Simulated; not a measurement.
# How long does CCSD(T) take for C7H7OP?

C7H7OP (SMILES C=Cc1cpccc1O) has 16 atoms, and is taken here as neutral and with spin multiplicity 1. A run at the CCSD(T)/def2-SVP level (165 basis functions) needed 2.3 min, on 2 threads of an Arm Neoverse V1. Every run below took under five minutes.

Neighbour distances include: C–P 1.74 to 1.75 Å, C–O 1.35 Å, C–C 1.35 to 1.47 Å, O–H 0.97 Å. Single points, computed with an electronic-structure code. Each one ran with 2 threads of an Arm Neoverse V1.

| Method | Basis | Energy (hartree) | Correlation energy (hartree) | Wall time | Notes |
| --- | --- | --- | --- | --- | --- |
| MP2 | def2-TZVPP (388 functions) | −686.34253 | −1.49455 | 36 s | 13 frozen orbitals |
| CCSD(T) | def2-SVP (165 functions) | −685.67134 | −1.32712 | 2.3 min | 13 frozen orbitals |

No ratio is drawn from the two times, since the runs differ in settings.

Another geometry was used too. Neighbour distances include: C–P 1.73 to 1.74 Å, C–O 1.36 Å, C–C 1.33 to 1.47 Å, O–H 0.97 Å. Single point, computed with an electronic-structure code. Settings: def2-SVP (165 functions); no search from other starts. r²SCAN-D4 took 5.4 s on 2 threads of an Arm Neoverse V1. Result: energy −686.92238 hartree, HOMO–LUMO gap 3.61 eV.

The CCSD(T)/def2-SVP run was launched with `dft run input.yaml --threads 2 --pin off --max-ram 5220MiB --events-out events.jsonl --progress --plain --runs-dir runs`.

Times are wall-clock times, each measured once on a shared host, where other jobs can slow it. The program was a development build of December 2026, and later builds may differ in speed. Unless noted, its times include a search for a lower state from other starts. The results hold for the settings shown, and need not be converged.
